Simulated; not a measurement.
Timings for Ge2H6Se: PBE, PBE0 and more

Ge2H6Se has 9 atoms, and is taken here with a charge of +1 and with spin multiplicity 2. A run at the PBE0-D4/def2-TZVP level (180 basis functions) needed 10 s, on 4 threads of an Arm Neoverse N1, building on an earlier run. Every run below took under a minute.

Neighbour distances: Ge–Se 2.36 Å, Ge–H 1.54 Å. Single points, run with an electronic-structure code. Settings: def2-TZVP (180 functions); unrestricted; no search from other starts; started from an earlier run. Each run used 4 threads of an Arm Neoverse N1.

Method     Energy (hartree)  Wall time
PBE-D4     −6557.88260       5.5 s
r²SCAN-D4  −6558.84964       14 s
PBE0-D4    −6558.07250       10 s

No ratio to PBE-D4 is drawn for r²SCAN-D4 or PBE0-D4, because of a start from an earlier run.

The PBE0-D4 run was launched with:
    dft run in.yaml --threads 4 --pin off --events-out ev --progress --plain --max-ram 3916MiB

Each time is the wall time of a single run on a host shared with other jobs, which makes it rough. The times of the program are those of a development build of December 2026. Results belong to these settings; their convergence is not shown here.
